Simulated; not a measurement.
# TiNCl: results and run times by method

TiNCl has 3 atoms, and is taken here with a charge of +1 and with spin multiplicity 4, which need not be its ground state. A run at the RPA@PBE/def2-SVP level (63 basis functions) needed 58 s, on 1 thread of an AMD EPYC 7R13 (Zen 3). Every run below took under five minutes.

Neighbour distances: Ti–Cl 2.23 Å, Ti–N 2.01 Å. Single points, run with an electronic-structure code. Settings: def2-SVP (63 functions); unrestricted. Each run used 1 thread of an AMD EPYC 7R13 (Zen 3).

| Method | Energy (hartree) | Correlation energy (hartree) | Wall time | Notes |
| --- | --- | --- | --- | --- |
| LDA | −1359.73739 | – | 11 s |  |
| PBE | −1363.26295 | – | 29 s |  |
| r²SCAN | −1363.65186 | – | 1.8 min |  |
| HF | −1361.80002 | – | 19 s |  |
| B3LYP | −1363.75898 | – | 26 s |  |
| PBE0 | −1363.31315 | – | 43 s |  |
| ωB97M-V | −1363.62981 | – | 43 s |  |
| B2PLYP | −1363.27614 | – | 51 s | 15 frozen orbitals |
| RPA@PBE | −1362.27330 | −0.58161 | 58 s | 15 frozen orbitals |

No ratio to PBE is drawn for the higher levels, because of searches for a lower state. ⟨S²⟩ of the unrestricted determinant reaches 4.62, against 3.75 for a pure spin state.

The RPA@PBE run was launched with `dft run in.yaml --threads 1 --pin off --events-out ev --progress --plain --max-ram 4096MiB --backend cpu`.

Times are wall-clock times, each measured once on a shared host, where other jobs can slow it. The program was a development build of December 2026, and later builds may differ in speed. Unless noted, its times include a search for a lower state from other starts. Results belong to these settings; their convergence is not shown here.
